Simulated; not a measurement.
# The cost of calculations on Si15AsO31

The system is a supercell of composition Si15AsO31 with a charge of −1 per cell. A run at the HSE06 level (47 atoms, 1×1×1 k mesh) took 10 s, on 8 threads of an AMD EPYC 9R45 (Zen 5), building on an earlier run. Every run below took under a minute.

Cell: 47 atoms, edges of 10.098 Å, angles of 119.6°, 119.6° and 90.7°, 15.59 Å³ per atom. Single points with forces, run with an electronic-structure code. Settings: no spin polarisation. Each one ran with 8 threads of an AMD EPYC 9R45 (Zen 5).
- PBE (plane waves to 420 eV with PAW (an earlier set); 2×2×2 shifted mesh; started from an earlier run; also populations and analysis of states): 6.5 s; gap 2.44 eV, largest force 0.105 eV/Å
- r²SCAN (plane waves to 500 eV with PAW (an earlier set); 1×1×1 mesh): 2.7 s; gap 2.86 eV, largest force 0.579 eV/Å
- HSE06 (plane waves to 420 eV with PAW (an earlier set); 1×1×1 mesh; started from an earlier run; also populations and analysis of states): 10 s; gap 3.75 eV, largest force 0.793 eV/Å

No ratio to PBE is drawn for r²SCAN or HSE06, since the runs differ in settings.

The HSE06 run was launched with `dft run input.yaml --threads 8 --pin off --max-ram 18841MiB --backend cpu --events-out ev --progress --plain --runs-dir out`.

Times are wall-clock times, each measured once on a shared host, where other jobs can slow it. The times of the program are those of a development build of December 2026. Gaps lie between the cell's highest filled and lowest empty level on the k mesh. The 1×1×1 mesh is coarse, and a denser one would cost more. Results belong to these settings; their convergence is not shown here.
